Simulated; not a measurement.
# How long does r²SCAN take for MnAuO2?

The system is a crystal of composition MnAuO2. A run at the r²SCAN level (4 atoms, 12×12×4 k mesh) took 28 s, on 1 thread of an Intel Xeon 6975P-C (Granite Rapids).

Cell: 4 atoms, space group P-3m1, edges of 2.825, 2.825 and 9.395 Å, angles of 90°, 90° and 120°, 16.23 Å³ per atom. Single points with forces, stress and populations, computed with an electronic-structure code. Settings: a 12×12×4 k mesh; spin-polarised. Hardware for each run: 1 thread of an Intel Xeon 6975P-C (Granite Rapids).
- PBE (plane waves to 420 eV with PAW; also bands on a path, DOS, Bader charges and fields on a grid): 43 s; no gap, pressure 0.0 GPa, largest force 0.005 eV/Å, net moment 2.95 μB
- r²SCAN (plane waves to 500 eV with PAW): 28 s; no gap, pressure −3.7 GPa, largest force 0.376 eV/Å, net moment 2.97 μB

No cost ratio is given, since the runs differ in settings.

The r²SCAN run was launched with `dft run input.yaml --threads 1 --pin off --max-ram 2560MiB --backend cpu --events-out ev --progress --plain --runs-dir out`.

Each time is the wall time of a single run on a shared host, where other jobs can slow it. The program was a development build of December 2026, and later builds may differ in speed. With spin, its times can include a search for a lower state. Some runs may not have reached the lowest state. The results hold for the settings shown, and need not be converged.
